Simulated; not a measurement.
# The cost of calculations on C4H3Li

C4H3Li (SMILES C=C=[C]1[Li-][CH+]1) has 8 atoms, and is taken here as neutral and with spin multiplicity 1. A run at the r²SCAN-D4/def2-SVP level (80 basis functions) needed 2.7 s, on 2 threads of an Intel Xeon at 2.5 GHz (Skylake/Cascade Lake). Every run below took under ten seconds.

Neighbour distances: C–C 1.27 to 1.31 Å, Li–C 1.89 to 2.37 Å, C–H 1.08 to 1.09 Å. Single points, computed with an electronic-structure code. Hardware for each run: 2 threads of an Intel Xeon at 2.5 GHz (Skylake/Cascade Lake).

| Method | Basis | Energy (hartree) | Wall time | Notes |
| --- | --- | --- | --- | --- |
| r²SCAN-D4 | def2-SVP (80 functions) | −161.42058 | 2.7 s | no search from other starts |
| HF | STO-3G (28 functions) | −158.51370 | 0.59 s |  |

No ratio is drawn from the two times, since the runs differ in settings.

The r²SCAN-D4/def2-SVP run was launched with `dft run input.yaml --threads 2 --pin off --max-ram 4350MiB --events-out events.jsonl --progress --plain --runs-dir runs`.

Each time is the wall time of a single run on a host shared with other jobs, which makes it rough. The times of the program are those of a development build of December 2026. Unless noted, its times include a search for a lower state from other starts. The results hold for the settings shown, and need not be converged.
